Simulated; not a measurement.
How long does MP2 take for C3H5B?

C3H5B has 9 atoms, and is taken here with a charge of +1 and with spin multiplicity 2. A run at the MP2/def2-QZVPP level (378 basis functions) finished in 82 s, on 2 threads of an Arm Neoverse V1.

Neighbour distances: C–C 1.35 to 1.47 Å, B–C 1.46 to 1.47 Å, C–H 1.08 to 1.09 Å, B–H 1.18 Å. Single points, run with an electronic-structure code. Settings: unrestricted. Hardware for each run: 2 threads of an Arm Neoverse V1.

Method     Basis                       Energy (hartree)  Correlation energy (hartree)  Wall time  Notes
PBE-D4     def2-TZVPP (194 functions)  −141.60325        –                             6.0 s
r²SCAN-D4  def2-TZVPP (194 functions)  −141.71326        –                             14 s
B3LYP-D4   def2-TZVPP (194 functions)  −141.81626        –                             8.0 s
PBE0-D4    def2-TZVPP (194 functions)  −141.62091        –                             8.0 s
ωB97M-V    def2-TZVPP (194 functions)  −141.72416        –                             40 s
B2PLYP     def2-TZVPP (194 functions)  −141.66150        –                             13 s       4 frozen orbitals
MP2        def2-TZVPP (194 functions)  −141.39446        −0.53869                      12 s       4 frozen orbitals
MP2        def2-QZVPP (378 functions)  −141.43523        −0.57297                      82 s       4 frozen orbitals

No ratio to PBE-D4/def2-TZVPP is drawn for the higher levels, because of different settings or searches for a lower state.

The MP2/def2-QZVPP run was launched with:
    dft run in.yaml --threads 2 --pin off --events-out ev --progress --plain --max-ram 4352MiB

Each time is the wall time of a single run on a host shared with other jobs, which makes it rough. The times of the program are those of a development build of December 2026. Unless noted, its times include a search for a lower state from other starts. The results hold for the settings shown, and need not be converged.
